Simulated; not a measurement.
# How long does r²SCAN take for C5H6O2?

C5H6O2 (SMILES C=CC(C=O)=CO) has 13 atoms, and is taken here as neutral and with spin multiplicity 1. A run at the r²SCAN-D4/def2-SVP level (128 basis functions) took 6.0 s, on 2 threads of an Intel Xeon at 2.5 GHz (Skylake/Cascade Lake).

Neighbour distances: C–O 1.21 to 1.34 Å, C–C 1.33 to 1.46 Å, O–H 0.96 Å, C–H 1.08 to 1.10 Å. Single points, computed with an electronic-structure code. Each one ran with 2 threads of an Intel Xeon at 2.5 GHz (Skylake/Cascade Lake).

| Method | Basis | Energy (hartree) | HOMO–LUMO gap (eV) | Wall time | Notes |
| --- | --- | --- | --- | --- | --- |
| r²SCAN-D4 | def2-SVP (128 functions) | −344.09135 | 3.48 | 6.0 s | no search from other starts |
| HF | STO-3G (41 functions) | −338.08059 | – | 1.5 s |  |

No cost ratio is given, since the runs differ in settings.

The r²SCAN-D4/def2-SVP run was launched with `dft run input.yaml --threads 2 --pin off --max-ram 5220MiB --events-out events.jsonl --progress --plain --runs-dir runs`.

Times are wall-clock times, each measured once on a host shared with other jobs, which makes it rough. The program was a development build of December 2026, and later builds may differ in speed. Unless noted, its times include a search for a lower state from other starts. The results hold for the settings shown, and need not be converged.
